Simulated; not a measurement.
CH6O2SSi at 8 levels of theory: results, times and hardware

CH6O2SSi (SMILES OCO[SiH2]S) has 11 atoms, and is taken here as neutral and with spin multiplicity 1. A run at the CCSD(T)/def2-TZVPP level (261 basis functions) finished in 2.7 min, on 4 threads of an Arm Neoverse V2. Every run below took under five minutes.

Neighbour distances include: Si–S 2.13 Å, Si–O 1.65 Å, C–O 1.40 Å, S–H 1.34 Å. Single points, run with an electronic-structure code. Each one ran with 4 threads of an Arm Neoverse V2.

Method     Basis                       Energy (hartree)  Correlation energy (hartree)  HOMO–LUMO gap (eV)  Dipole (D)  Wall time  Notes
PBE-D4     def2-TZVPP (261 functions)  −879.48834        –                             5.81                1.96        2.4 s      also forces
r²SCAN-D4  def2-TZVPP (261 functions)  −879.86972        –                             6.51                2.02        4.5 s      also forces
B3LYP-D4   def2-TZVPP (261 functions)  −880.07521        –                             7.40                1.96        4.5 s      also forces
PBE0-D4    def2-TZVPP (261 functions)  −879.55542        –                             7.97                –           3.0 s
ωB97X-V    def2-TZVPP (261 functions)  −879.85194        –                             12.38               –           7.5 s
B2PLYP     def2-TZVPP (261 functions)  −879.63684        –                             –                   –           5.0 s      13 frozen orbitals
MP2        def2-QZVPP (491 functions)  −878.78111        −1.02371                      –                   –           22 s       13 frozen orbitals
CCSD(T)    def2-TZVPP (261 functions)  −878.75958        −1.03172                      –                   –           2.7 min    13 frozen orbitals

On like hardware and at like settings, r²SCAN-D4/def2-TZVPP took about 1.9 times as long as PBE-D4/def2-TZVPP, and B3LYP-D4/def2-TZVPP about 1.9 times. No ratio to PBE-D4/def2-TZVPP is drawn for the other higher levels, since the runs differ in settings.

The CCSD(T)/def2-TZVPP run was launched with:
    dft run in.yaml --threads 4 --pin off --events-out ev --progress --plain --max-ram 10444MiB

Each time is the wall time of a single run on a shared host, where other jobs can slow it. The times of the program are those of a development build of December 2026. Unless noted, its times include a search for a lower state from other starts. The results hold for the settings shown, and need not be converged.
